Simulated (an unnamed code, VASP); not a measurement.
# BeGe2O3 at 2 levels of theory: results, times and hardware

The system is a crystal of composition BeGe2O3. A relaxation of cell and atoms at the r²SCAN+rVV10 level (6 atoms, 12×12×4 k mesh) finished in 48 min in VASP, with 1 MPI rank on an AMD EPYC (Zen 5).

Starting cell: 6 atoms, space group P-3m1, edges of 2.906, 2.906 and 8.286 Å, angles of 90°, 90° and 120°, 10.10 Å³ per atom. Relaxation of cell and atoms, run with VASP 6.6.1. Settings: plane waves to 660 eV with PAW (Be, Ge_d, O); a 12×12×4 k mesh; no spin polarisation. r²SCAN+rVV10 took 48 min with 1 MPI rank on an AMD EPYC (Zen 5). Result: relaxed volume 10.10 Å³/atom, no gap.

The time of r²SCAN+rVV10 includes a first relaxation with PBE, which took 17 min.

Starting cell: 6 atoms, space group P1, edges of 2.930, 2.932 and 8.164 Å, angles of 90.1°, 90.7° and 119.9°, 10.13 Å³ per atom. Relaxation of cell and atoms, run with the unnamed code. Further output: fields on a grid. Settings: plane waves to 420 eV with PAW; a 9×9×2 k mesh; no spin polarisation; PBEsol. Result: relaxed volume 12.96 Å³/atom, gap 1.61 eV.

Each step of the r²SCAN+rVV10 run was launched with `mpirun -np 1 vasp_std > vasp.out`.

Each time is the wall time of a single run on a host shared with other jobs, which makes it rough. The unnamed code was a development build of December 2026. Gaps are read on the k mesh, which can miss the band edges. Results belong to these settings; their convergence is not shown here.
